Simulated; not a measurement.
MnO2: results and run times by method

MnO2 has 3 atoms, and is taken here with a charge of −1 and with spin multiplicity 1. A run at the B3LYP-D4/def2-TZVPD level (128 basis functions) needed 4.1 s, on 4 threads of an Arm Neoverse N1, building on an earlier run.

Neighbour distances: Mn–O 1.77 Å, O–O 1.39 Å. Single points, computed with an electronic-structure code. Settings: def2-TZVPD (128 functions); no search from other starts; started from an earlier run. Each one ran with 4 threads of an Arm Neoverse N1.

Method     Energy (hartree)  HOMO–LUMO gap (eV)  Wall time  Notes
PBE-D4     −1301.01049       0.04                1.6 s      also forces
r²SCAN-D4  −1301.26561       0.77                3.4 s
B3LYP-D4   −1301.38425       2.19                4.1 s
HSE06-D4   −1300.94389       1.78                4.1 s
PBE0-D4    −1300.95722       2.53                4.0 s

No ratio to PBE-D4 is drawn for the higher levels, since the runs differ in settings. The highest filled level lies above zero in at least one run, where the extra charge is then held only by the finite basis.

The B3LYP-D4 run was launched with:
    dft run in.yaml --threads 4 --pin off --events-out ev --progress --plain --max-ram 3916MiB

Times are wall-clock times, each measured once on a host shared with other jobs, which makes it rough. The program was a development build of December 2026, and later builds may differ in speed. Results belong to these settings; their convergence is not shown here.
